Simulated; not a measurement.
The cost of calculations on C3H5FGe

C3H5FGe has 10 atoms, and is taken here as neutral and with spin multiplicity 1. A run at the CCSD(T)/def2-SVP level (113 basis functions) needed 65 s, on 2 threads of an AMD EPYC (Zen 3). Every run below took under five minutes.

Neighbour distances: Ge–F 1.79 Å, Ge–C 1.97 Å, C–C 1.36 to 1.50 Å, C–H 1.11 Å. Single points, run with an electronic-structure code. Each run used 2 threads of an AMD EPYC (Zen 3).

Method   Basis                       Energy (hartree)  Correlation energy (hartree)  HOMO–LUMO gap (eV)  Dipole (D)  Wall time  Notes
PBE0     def2-TZVPD (250 functions)  −2293.76283       –                             4.51                3.48        30 s       also forces
MP2      def2-TZVPP (242 functions)  −2292.38829       −0.97454                      –                   –           32 s       13 frozen orbitals
CCSD(T)  def2-SVP (113 functions)    −2291.75363       −0.86250                      –                   –           65 s       13 frozen orbitals

No ratio to PBE0/def2-TZVPD is drawn for MP2/def2-TZVPP or CCSD(T)/def2-SVP, since the runs differ in settings.

Another geometry was used too. Neighbour distances: Ge–F 1.83 Å, Ge–C 2.01 Å, C–C 1.33 to 1.49 Å, C–H 1.08 to 1.09 Å. Single point, computed with an electronic-structure code. Settings: def2-SVP (113 functions); no search from other starts. r²SCAN-D4 took 6.3 s on 2 threads of an AMD EPYC (Zen 3). Result: energy −2293.62340 hartree.

The CCSD(T)/def2-SVP run was launched with:
    dft run input.yaml --threads 2 --pin off --max-ram 4350MiB --events-out events.jsonl --progress --plain --runs-dir runs

Each time is the wall time of a single run on a shared host, where other jobs can slow it. The times of the program are those of a development build of December 2026. Unless noted, its times include a search for a lower state from other starts. The results hold for the settings shown, and need not be converged.
